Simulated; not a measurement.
The cost of calculations on C6H6ClFO

C6H6ClFO (SMILES O=C1CC2(CF)C(Cl)C12) has 15 atoms, and is taken here as neutral and with spin multiplicity 1. A run at the r²SCAN-D4/def2-SVP level (160 basis functions) needed 2.7 s, on 4 threads of an Arm Neoverse V1.

Neighbour distances include: C–Cl 1.75 Å, C–F 1.37 Å, C–O 1.19 Å, C–C 1.49 to 1.53 Å. Single points, run with an electronic-structure code. Each one ran with 4 threads of an Arm Neoverse V1.

Method     Basis                     Energy (hartree)  Wall time  Notes
r²SCAN-D4  def2-SVP (160 functions)  −866.75558        2.7 s      no search from other starts
HF         STO-3G (55 functions)     −854.30751        0.28 s

No cost ratio is given, since the runs differ in settings.

The r²SCAN-D4/def2-SVP run was launched with:
    dft run input.yaml --threads 4 --pin off --max-ram 7830MiB --events-out events.jsonl --progress --plain --runs-dir runs

Each time is the wall time of a single run on a host shared with other jobs, which makes it rough. The program was a development build of December 2026, and later builds may differ in speed. Unless noted, its times include a search for a lower state from other starts. The results hold for the settings shown, and need not be converged.
